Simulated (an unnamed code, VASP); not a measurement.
K3InSe3: results and run times by method

The system is a crystal of composition K3InSe3. A relaxation of cell and atoms at the r²SCAN+rVV10 level (7 atoms, 6×6×6 k mesh) needed 5.1 min in the unnamed code, on 4 threads of an Arm Neoverse V1.

Starting cell: 7 atoms, space group R3m, edges of 8.008 Å, angles of 115.1°, 40.80 Å³ per atom. Relaxation of cell and atoms, computed with the unnamed code. Settings: plane waves to 500 eV with PAW; a 6×6×6 k mesh; no spin polarisation. r²SCAN+rVV10 took 5.1 min on 4 threads of an Arm Neoverse V1. Result: relaxed volume 40.70 Å³/atom, gap 2.23 eV.

The cell is the same as at the start above. Single point with forces and stress, computed with VASP 6.6.1. Settings: plane waves to 500 eV with PAW (In_d, K_sv, Se); a 4×4×4 k mesh; no spin polarisation; PBEsol. Result: gap 1.87 eV, pressure 0.0 GPa, largest force 0.013 eV/Å.

The r²SCAN+rVV10 run was launched with:
    dft run input.yaml --threads 4 --pin off --max-ram 4608MiB --backend cpu --events-out ev --progress --plain --runs-dir out

Times are wall-clock times, each measured once on a shared host, where other jobs can slow it. The unnamed code was a development build of December 2026, and later builds may differ in speed. Gaps are read on the k mesh, which can miss the band edges. Results belong to these settings; their convergence is not shown here.
